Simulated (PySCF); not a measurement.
The cost of calculations on C7H9

C7H9 (SMILES C=C(C)C[c+]1cc1) has 16 atoms, and is taken here with a charge of +1 and with spin multiplicity 1. An NMR calculation at the PBE0/pcSseg-1 level (164 basis functions) needed 49 s in PySCF, on 1 thread of an Arm Neoverse N1. Every run below took under five minutes.

Neighbour distances: C–C 1.35 to 1.59 Å, C–H 1.06 to 1.13 Å. TDDFT calculation with polarisability and fields on a grid, run with PySCF 2.14.0 (with in-house routines). Settings: def2-SVPD (212 functions); density fitting. CAM-B3LYP (5 singlets and 2 triplets) took 73 s on 1 thread of an Arm Neoverse N1. Result: lowest singlet excitation 4.29 eV, HOMO–LUMO gap 7.37 eV.

The geometry is the same as above. NMR calculation with field gradients, a triplet excitation and fields on a grid, computed with PySCF 2.14.0 (with in-house routines). Settings: pcSseg-1 (164 functions); density fitting. PBE0 took 49 s on 1 thread of an Arm Neoverse N1. Result: mean C shielding 55.5 ppm, mean H shielding 25.76 ppm, HOMO–LUMO gap 4.95 eV.

Times are wall-clock times, each measured once on a shared host, where other jobs can slow it. Results belong to these settings; their convergence is not shown here.
